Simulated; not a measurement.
# CHBrO at 3 levels of theory: results, times and hardware

CHBrO (SMILES O[C]Br) has 4 atoms, and is taken here as neutral and with spin multiplicity 1. A run at the CCSD(T)/def2-TZVPP level (124 basis functions) needed 27 s, on 1 thread of an Intel Xeon at 2.5 GHz (Skylake/Cascade Lake).

Neighbour distances: C–Br 1.97 Å, C–O 1.28 Å, O–H 0.98 Å. Single points, computed with an electronic-structure code. Each run used 1 thread of an Intel Xeon at 2.5 GHz (Skylake/Cascade Lake).

| Method | Basis | Energy (hartree) | Correlation energy (hartree) | HOMO–LUMO gap (eV) | Dipole (D) | Wall time | Notes |
| --- | --- | --- | --- | --- | --- | --- | --- |
| PBE0 | def2-TZVPD (143 functions) | −2687.62493 | – | 5.44 | 2.41 | 11 s | also forces |
| CCSD(T) | def2-TZVPP (124 functions) | −2686.38833 | −0.69568 | – | – | 27 s | 11 frozen orbitals |

No ratio is drawn from the two times, since the runs differ in settings.

Another geometry was used too. Neighbour distances: C–Br 1.88 Å, C–O 1.31 Å, O–H 0.97 Å. Single point, run with an electronic-structure code. Settings: def2-SVP (65 functions); no search from other starts. r²SCAN-D4 took 2.3 s on 1 thread of an Intel Xeon at 2.5 GHz (Skylake/Cascade Lake). Result: energy −2687.52855 hartree.

The CCSD(T)/def2-TZVPP run was launched with `dft run input.yaml --threads 1 --pin off --max-ram 2610MiB --events-out events.jsonl --progress --plain --runs-dir runs`.

Each time is the wall time of a single run on a host shared with other jobs, which makes it rough. The program was a development build of December 2026, and later builds may differ in speed. Unless noted, its times include a search for a lower state from other starts. The results hold for the settings shown, and need not be converged.
